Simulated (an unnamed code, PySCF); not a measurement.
# The cost of calculations on Si2H6

Si2H6 has 8 atoms, and is taken here as neutral and with spin multiplicity 1.

Neighbour distances: Si–H 1.48 to 1.69 Å. No bond of normal length joins SiH3 and SiH3, which come within 2.11 Å. The geometry need not be a minimum. Single points, computed with the unnamed code. Hardware for each run: 1 thread of an Arm Neoverse V1.

| Method | Basis | Energy (hartree) | Correlation energy (hartree) | Dipole (D) | Wall time | Notes |
| --- | --- | --- | --- | --- | --- | --- |
| PBE | cc-pVDZ (66 functions) | −582.13304 | – | – | 11 s | unrestricted |
| revPBE | cc-pVDZ (66 functions) | −582.33332 | – | – | 9.0 s | unrestricted |
| r²SCAN | cc-pVDZ (66 functions) | −582.38614 | – | 0.99 | 18 s | unrestricted; also forces |
| HF | cc-pVDZ (66 functions) | −581.22152 | – | – | 1.7 s | unrestricted |
| B3LYP | cc-pVDZ (66 functions) | −582.49563 | – | – | 5.5 s | unrestricted |
| ωB97M-V | cc-pVDZ (66 functions) | −582.36353 | – | 1.17 | 28 s | unrestricted; also forces |
| ωB97X-V | cc-pVDZ (66 functions) | −582.33985 | – | – | 37 s | unrestricted |
| B2PLYP | cc-pVDZ (66 functions) | −582.17143 | – | – | 8.5 s | 10 frozen orbitals; unrestricted |
| MP2 | STO-3G (24 functions) | −574.58021 | −0.11412 | – | 0.27 s | no frozen orbitals; also forces |
| RPA@PBE | cc-pVDZ (66 functions) | −581.64990 | −0.47663 | – | 11 s | 10 frozen orbitals; unrestricted |
| SC-NEVPT2(8,8) | cc-pVDZ (66 functions) | −581.43571 | – | – | 11 s | frozen core |
| CCSD(T) | cc-pVDZ (66 functions) | −581.48554 | −0.26402 | – | 25 s | 10 frozen orbitals; unrestricted; also forces |
| CCSDT | 6-31G (38 functions) | −581.26286 | −0.18177 | – | 12 s | 10 frozen orbitals; also forces |
| CCSDT(Q) | cc-pVDZ (66 functions) | −581.49234 | −0.29986 | – | 52 s | 10 frozen orbitals |

On like hardware and at like settings, CCSDT(Q)/cc-pVDZ took about 4.7 times as long as SC-NEVPT2(8,8)/cc-pVDZ. No ratio to SC-NEVPT2(8,8)/cc-pVDZ is drawn for CCSD(T)/cc-pVDZ or CCSDT/6-31G, since the runs differ in settings. ⟨S²⟩ of the unrestricted determinant reaches 0.87, against 0.00 for a pure spin state.

Another geometry was used too. Neighbour distances: Si–H 1.48 to 1.53 Å. No bond of normal length joins SiH2 and SiH4, which come within 5.48 Å. The geometry comes from a search for a transition state. Single points, computed with PySCF 2.14.0. Settings: def2-TZVPP (168 functions); density fitting. Hardware for each run: 2 threads of an Intel Xeon Platinum 8488C (Sapphire Rapids).

| Method | Energy (hartree) | Correlation energy (hartree) | HOMO–LUMO gap (eV) | Dipole (D) | Notes |
| --- | --- | --- | --- | --- | --- |
| PBE-D4 | −582.18274 | – | 1.81 | 0.16 |  |
| r²SCAN-D4 | −582.43355 | – | 2.21 | 0.21 |  |
| PBE0-D4 | −582.24535 | – | 3.77 | 0.18 |  |
| PBE-QIDH | −582.07108 | – | – | – | 10 frozen orbitals |
| MP2 | −581.53779 | −0.25318 | – | – | 10 frozen orbitals |
| CCSD(T) | −581.60314 | −0.31853 | – | – | 10 frozen orbitals |

MP2 gives 79 % of the correlation energy of CCSD(T).

The CCSD(T)/def2-TZVPP run was launched with `python input.py`.

Times are wall-clock times, each measured once on a shared host, where other jobs can slow it. The unnamed code was a development build of December 2026, and later builds may differ in speed. Unless noted, its times include a search for a lower state from other starts. The results hold for the settings shown, and need not be converged.
